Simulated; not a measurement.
What LDA and CCSD(T) cost for C3H4F4O

C3H4F4O (SMILES FCOCC(F)(F)F) has 12 atoms, and is taken here as neutral and with spin multiplicity 1. A run at the CCSD(T)/def2-SVP level (132 basis functions) finished in 9.0 s, on 4 threads of an AMD EPYC 9R45 (Zen 5).

Neighbour distances: C–F 1.33 to 1.38 Å, C–O 1.37 to 1.40 Å, C–C 1.52 Å, C–H 1.09 Å. Single points, computed with an electronic-structure code. Each one ran with 4 threads of an AMD EPYC 9R45 (Zen 5).

Method      Basis                       Energy (hartree)  Correlation energy (hartree)  HOMO–LUMO gap (eV)  Dipole (D)  Wall time  Notes
LDA         def2-TZVPP (304 functions)  −587.45955        –                             7.65                –           0.70 s
revPBE-D4   def2-TZVPP (304 functions)  −591.40707        –                             7.79                –           1.1 s
B97M-V      def2-TZVPP (304 functions)  −591.41367        –                             8.50                –           3.6 s
r²SCAN-D4   def2-TZVPP (304 functions)  −591.31772        –                             8.70                0.59        2.1 s      also forces
HSE06-D4    def2-TZVPP (304 functions)  −590.96659        –                             9.57                –           1.8 s
PBE0-D4     def2-TZVPP (304 functions)  −590.99246        –                             10.36               –           1.6 s
r²SCANh-D4  def2-TZVPP (304 functions)  −591.28577        –                             9.66                –           2.3 s
B2PLYP      def2-TZVPP (304 functions)  −591.21828        –                             –                   –           3.0 s      8 frozen orbitals
MP2         def2-TZVPP (304 functions)  −590.52538        −1.71524                      –                   –           2.2 s      8 frozen orbitals
RPA@PBE     def2-TZVPP (304 functions)  −591.32563        −2.61661                      –                   –           3.1 s      8 frozen orbitals
CCSD(T)     def2-SVP (132 functions)    −589.47183        −1.38457                      –                   –           9.0 s      8 frozen orbitals

At the same numerical settings on the same kind of machine, B2PLYP/def2-TZVPP took about 2.7 times as long as revPBE-D4/def2-TZVPP, MP2/def2-TZVPP about 2.0 times and RPA@PBE/def2-TZVPP about 2.8 times. No ratio to revPBE-D4/def2-TZVPP is drawn for r²SCAN-D4/def2-TZVPP or CCSD(T)/def2-SVP, since the runs differ in settings.

The CCSD(T)/def2-SVP run was launched with:
    dft run in.yaml --threads 4 --pin off --events-out ev --progress --plain --max-ram 11315MiB

Each time is the wall time of a single run on a shared host, where other jobs can slow it. The program was a development build of December 2026, and later builds may differ in speed. Unless noted, its times include a search for a lower state from other starts. The results hold for the settings shown, and need not be converged.
